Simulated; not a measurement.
# What r²SCAN and CCSD(T) cost for C4H8OS2

C4H8OS2 (SMILES CC(=S)OCCS) has 15 atoms, and is taken here as neutral and with spin multiplicity 1. A run at the CCSD(T)/def2-SVP level (146 basis functions) finished in 26 s, on 4 threads of an Intel Xeon Platinum 8175M (Skylake). Every run below took under a minute.

Neighbour distances include: C–S 1.63 to 1.82 Å, C–O 1.33 to 1.42 Å, C–C 1.50 to 1.51 Å, S–H 1.35 Å. Single points, run with an electronic-structure code. Each one ran with 4 threads of an Intel Xeon Platinum 8175M (Skylake).
- MP2 (def2-TZVPP, 351 functions; 15 frozen orbitals): 16 s; energy −1027.41408 hartree, correlation energy −1.25911 hartree
- CCSD(T) (def2-SVP, 146 functions; 15 frozen orbitals): 26 s; energy −1026.72234 hartree, correlation energy −1.10705 hartree

No ratio is drawn from the two times, since the runs differ in settings.

Another geometry was used too. Neighbour distances include: C–S 1.63 to 1.83 Å, C–O 1.33 to 1.42 Å, C–C 1.49 to 1.52 Å, S–H 1.33 Å. Single point, computed with an electronic-structure code. Settings: def2-SVP (146 functions); no search from other starts. r²SCAN-D4 took 1.8 s on 4 threads of an Intel Xeon Platinum 8175M (Skylake). Result: energy −1028.22278 hartree.

The CCSD(T)/def2-SVP run was launched with `dft run input.yaml --threads 4 --pin off --max-ram 7830MiB --events-out events.jsonl --progress --plain --runs-dir runs`.

Each time is the wall time of a single run on a shared host, where other jobs can slow it. The program was a development build of December 2026, and later builds may differ in speed. Unless noted, its times include a search for a lower state from other starts. The results hold for the settings shown, and need not be converged.
